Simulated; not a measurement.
# Timings for C6H9Cl2: HF and r²SCAN

C6H9Cl2 (SMILES C[C-]1[CH+]C[Cl+]C(Cl)C1) has 17 atoms, and is taken here with a charge of +1 and with spin multiplicity 1. A run at the r²SCAN-D4/def2-SVP level (165 basis functions) took 2.6 s, on 4 threads of an Arm Neoverse V2. Every run below took under ten seconds.

Neighbour distances: C–Cl 1.77 to 1.85 Å, C–C 1.33 to 1.52 Å, C–H 1.08 to 1.09 Å. Single points, computed with an electronic-structure code. Each run used 4 threads of an Arm Neoverse V2.

| Method | Basis | Energy (hartree) | Wall time | Notes |
| --- | --- | --- | --- | --- |
| r²SCAN-D4 | def2-SVP (165 functions) | −1153.46459 | 2.6 s | no search from other starts |
| HF | STO-3G (57 functions) | −1138.55746 | 0.26 s |  |

No cost ratio is given, since the runs differ in settings.

The r²SCAN-D4/def2-SVP run was launched with `dft run input.yaml --threads 4 --pin off --max-ram 7830MiB --events-out events.jsonl --progress --plain --runs-dir runs`.

Each time is the wall time of a single run on a host shared with other jobs, which makes it rough. The times of the program are those of a development build of December 2026. Unless noted, its times include a search for a lower state from other starts. Results belong to these settings; their convergence is not shown here.
